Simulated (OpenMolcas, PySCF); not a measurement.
# How long does CCSD(T) take for CF3?

CF3 (SMILES F[C-](F)F) has 4 atoms, and is taken here with a charge of −1 and with spin multiplicity 3, which need not be its ground state. A run at the CCSD(T)/STO-3G level (20 basis functions) needed 0.88 s in PySCF, on 1 thread of an Intel Xeon Platinum 8488C (Sapphire Rapids).

Neighbour distances: C–F 1.42 Å. Single points, run with PySCF 2.14.0. Settings: STO-3G (20 functions); unrestricted. Each one ran with 1 thread of an Intel Xeon Platinum 8488C (Sapphire Rapids).

| Method | Energy (hartree) | Correlation energy (hartree) | Wall time | Notes |
| --- | --- | --- | --- | --- |
| PBE | −331.97475 | – | 7.8 s |  |
| r²SCAN | −332.22797 | – | 7.2 s |  |
| B3LYP | −332.28639 | – | 9.0 s |  |
| M06-2X | −332.31511 | – | 13 s |  |
| PBE0 | −332.03577 | – | 8.1 s |  |
| B2PLYP | −331.90958 | – | 12 s | 4 frozen orbitals |
| MP2 | −331.07108 | −0.06459 | 0.70 s | 4 frozen orbitals |
| CCSD(T) | −331.09781 | −0.09132 | 0.88 s | 4 frozen orbitals |

At the same numerical settings on the same kind of machine, r²SCAN took about as long as PBE, PBE0 about as long and B2PLYP about 1.6 times as long. No ratio to PBE is drawn for MP2 or CCSD(T), because of a very short run. The highest filled level lies above zero in at least one run, where the extra charge is then held only by the finite basis. MP2 gives 71 % of the correlation energy of CCSD(T).

The geometry is the same as above. Single points, computed with OpenMolcas 26.06. Settings: STO-3G (20 functions); unrestricted. Each one ran with 1 thread of an Arm Neoverse V2.

| Method | Energy (hartree) |
| --- | --- |
| PBE | −331.97478 |
| r²SCAN | −332.22796 |
| HF | −331.00750 |
| B3LYP | −332.28644 |

The highest filled level lies above zero in at least one run, where the extra charge is then held only by the finite basis.

The CCSD(T) run was launched with `OMP_NUM_THREADS=1 python job.py`.

Times are wall-clock times, each measured once on a shared host, where other jobs can slow it. Results belong to these settings; their convergence is not shown here.
